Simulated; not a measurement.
# Timings for Al32P31: PBEsol and HSE06

The system is a supercell of composition Al32P31 with a charge of +1 per cell. A run at the HSE06 level (63 atoms, 1×1×1 shifted k mesh) took 2.5 min, on 7 threads of an Arm Neoverse V2.

Cell: 63 atoms, edges of 10.940 Å, angles of 90°, 20.78 Å³ per atom. Single point with forces, populations and analysis of states, computed with an electronic-structure code. Settings: plane waves to 420 eV with PAW; a 1×1×1 shifted k mesh; no spin polarisation; symmetry off. HSE06 took 2.5 min on 7 threads of an Arm Neoverse V2. Result: gap 2.35 eV, largest force 0.120 eV/Å.

Starting cell: 63 atoms, edges of 10.940 Å, angles of 90°, 20.78 Å³ per atom. Its atoms' positions may differ from those above. Relaxation of the atoms, computed with an electronic-structure code. Further output: populations. Settings: plane waves to 420 eV with PAW; a 1×1×1 shifted k mesh; no spin polarisation; symmetry off. PBEsol took 25 s on 7 threads of an Arm Neoverse V2. Result: gap 1.70 eV.

The HSE06 run was launched with `dft run in.yaml --threads 7 --pin off --max-ram 13300MiB --runs-dir r --events-out ev --progress --plain`.

Each time is the wall time of a single run on a host shared with other jobs, which makes it rough. The times of the program are those of a development build of December 2026. Gaps lie between the cell's highest filled and lowest empty level on the k mesh. Results belong to these settings; their convergence is not shown here.
